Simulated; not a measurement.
CH4GeSi at 6 levels of theory: results, times and hardware

CH4GeSi has 7 atoms, and is taken here as neutral and with spin multiplicity 1. A run at the CCSD(T)/def2-TZVPP level (177 basis functions) finished in 60 s, on 2 threads of an Arm Neoverse V2. Every run below took under five minutes.

Neighbour distances include: Ge–Si 2.35 Å, Ge–C 2.09 Å, Si–C 1.84 Å, Ge–H 1.53 to 1.54 Å. Single points, run with an electronic-structure code. Settings: def2-TZVPP (177 functions). Each run used 2 threads of an Arm Neoverse V2.

Method     Energy (hartree)  Correlation energy (hartree)  HOMO–LUMO gap (eV)  Wall time  Notes
PBE-D4     −2406.42979       –                             –                   2.4 s
r²SCAN-D4  −2406.87971       –                             –                   6.5 s
B3LYP-D4   −2407.02007       –                             –                   3.5 s
PBE0-D4    −2406.51195       –                             3.32                3.6 s
ωB97M-V    −2406.77988       –                             –                   15 s
CCSD(T)    −2405.00541       −0.58779                      –                   60 s       15 frozen orbitals

On like hardware and at like settings, r²SCAN-D4 took about 2.7 times as long as PBE-D4, ωB97M-V about 6.0 times and CCSD(T) about 25 times.

The CCSD(T) run was launched with:
    dft run in.yaml --threads 2 --pin off --events-out ev --progress --plain --max-ram 4352MiB

Each time is the wall time of a single run on a host shared with other jobs, which makes it rough. The program was a development build of December 2026, and later builds may differ in speed. Unless noted, its times include a search for a lower state from other starts. The results hold for the settings shown, and need not be converged.
